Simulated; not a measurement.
# Timings for Al2H2Cl: PBE, CCSD(T) and more

Al2H2Cl (SMILES [AlH2][Al][Cl]) has 5 atoms, and is taken here as neutral and with spin multiplicity 2. A run at the CCSD(T)/def2-TZVPP level (154 basis functions) took 36 s, on 2 threads of an Arm Neoverse V2.

Neighbour distances: Al–Cl 2.11 Å, Al–Al 2.58 Å, Al–H 1.59 Å. Single points, run with an electronic-structure code. Settings: def2-TZVPP (154 functions); unrestricted. Hardware for each run: 2 threads of an Arm Neoverse V2.
- PBE-D4: 2.5 s; energy −945.84122 hartree
- r²SCAN-D4: 7.0 s; energy −946.21643 hartree
- B3LYP-D4: 4.0 s; energy −946.37039 hartree
- PBE0-D4: 4.0 s; energy −945.92350 hartree
- ωB97M-V: 15 s; energy −946.23346 hartree
- CCSD(T) (15 frozen orbitals): 36 s; energy −944.93185 hartree, correlation energy −0.37481 hartree

No ratio to PBE-D4 is drawn for the higher levels, because of different settings or searches for a lower state.

The CCSD(T) run was launched with `dft run in.yaml --threads 2 --pin off --events-out ev --progress --plain --max-ram 4352MiB`.

Each time is the wall time of a single run on a shared host, where other jobs can slow it. The times of the program are those of a development build of December 2026. Unless noted, its times include a search for a lower state from other starts. The results hold for the settings shown, and need not be converged.
